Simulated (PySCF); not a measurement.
# How long does ωB97X-D take for C8H6S2?

C8H6S2 (SMILES c1csc(-c2cccs2)c1) has 16 atoms, and is taken here as neutral and with spin multiplicity 1. An NMR calculation at the ωB97X-D/pcSseg-1 level (214 basis functions) needed 55 s in PySCF, on 1 thread of an Arm Neoverse V1. Every run below took under a minute.

Neighbour distances: C–S 1.72 to 1.74 Å, C–C 1.36 to 1.43 Å, C–H 1.07 to 1.08 Å. NMR calculations, run with PySCF 2.14.0 (with in-house routines). Settings: pcSseg-1 (214 functions); density fitting. Each run used 1 thread of an Arm Neoverse V1.

| Method | Mean C shielding (ppm) | Mean H shielding (ppm) | HOMO–LUMO gap (eV) | Wall time | Notes |
| --- | --- | --- | --- | --- | --- |
| PW91 | 48.8 | 24.32 | 2.91 | 30 s | continuum solvent, dimethylsulfoxide |
| ωB97X-D | 50.6 | 24.38 | 7.80 | 55 s | continuum solvent, chloroform |

No ratio is drawn from the two times, since the runs differ in settings.

Each time is the wall time of a single run on a host shared with other jobs, which makes it rough. Results belong to these settings; their convergence is not shown here.
